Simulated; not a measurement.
# C2H2ClSi at 6 levels of theory: results, times and hardware

C2H2ClSi has 6 atoms, and is taken here with a charge of +1 and with spin multiplicity 1. A run at the CCSD(T)/def2-TZVPP level (174 basis functions) needed 25 s, on 2 threads of an Arm Neoverse V2. Every run below took under a minute.

Neighbour distances: Si–C 1.76 Å, C–C 1.22 Å, Cl–H 1.28 Å, C–H 1.07 Å. No bond of normal length joins C2HSi and HCl, which come within 2.96 Å. Single points, computed with an electronic-structure code. Settings: def2-TZVPP (174 functions). Each run used 2 threads of an Arm Neoverse V2.
- PBE-D4: 1.4 s; energy −826.31840 hartree
- r²SCAN-D4: 3.1 s; energy −826.63888 hartree
- B3LYP-D4: 2.2 s; energy −826.79957 hartree
- PBE0-D4: 1.9 s; energy −826.37755 hartree, HOMO–LUMO gap 3.62 eV
- ωB97M-V: 5.5 s; energy −826.68569 hartree
- CCSD(T) (12 frozen orbitals): 25 s; energy −825.64945 hartree, correlation energy −0.63747 hartree

At the same numerical settings on the same kind of machine, r²SCAN-D4 took about 2.2 times as long as PBE-D4, ωB97M-V about 3.9 times and CCSD(T) about 18 times.

The CCSD(T) run was launched with `dft run in.yaml --threads 2 --pin off --events-out ev --progress --plain --max-ram 4352MiB`.

Each time is the wall time of a single run on a host shared with other jobs, which makes it rough. The program was a development build of December 2026, and later builds may differ in speed. Unless noted, its times include a search for a lower state from other starts. The results hold for the settings shown, and need not be converged.
